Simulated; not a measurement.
How long does r²SCAN take for ZnGa95N96?

The system is a supercell of composition ZnGa95N96 with a charge of −2 per cell. A run at the r²SCAN level (192 atoms, 1×1×1 shifted k mesh) needed 44 s, on one NVIDIA GB300 GPU and 8 threads of an Arm Neoverse V2. Every run below took under a minute.

Cell: 192 atoms, edges of 12.731, 16.538 and 10.371 Å, angles of 90°, 11.37 Å³ per atom. Single point with forces, populations and analysis of states, computed with an electronic-structure code. Settings: plane waves to 500 eV with PAW; a 1×1×1 shifted k mesh; spin-polarised; symmetry off. r²SCAN took 44 s on one NVIDIA GB300 GPU and 8 threads of an Arm Neoverse V2. Result: no gap, largest force 0.120 eV/Å.

Starting cell: 192 atoms, edges of 12.731, 16.538 and 10.371 Å, angles of 90°, 11.37 Å³ per atom. Its atoms' positions may differ from those above. Relaxation of the atoms, computed with an electronic-structure code. Further output: populations. Settings: plane waves to 420 eV with PAW; a 1×1×1 shifted k mesh; spin-polarised; symmetry off. PBEsol took 17 s on one NVIDIA GB200 GPU and 8 threads of an Arm Neoverse V2. Result: no gap.

The r²SCAN run was launched with:
    dft run in.yaml --threads 8 --pin off --max-ram 118750MiB --runs-dir r --events-out ev --progress --plain --backend cuda --devices 0,

Each time is the wall time of a single run on a shared host, where other jobs can slow it. Other jobs may have used the GPU too. The times of the program are those of a development build of December 2026. With spin, its times can include a search for a lower state. The 1×1×1 mesh is coarse, and a denser one would cost more. Some runs may not have reached the lowest state. The results hold for the settings shown, and need not be converged.
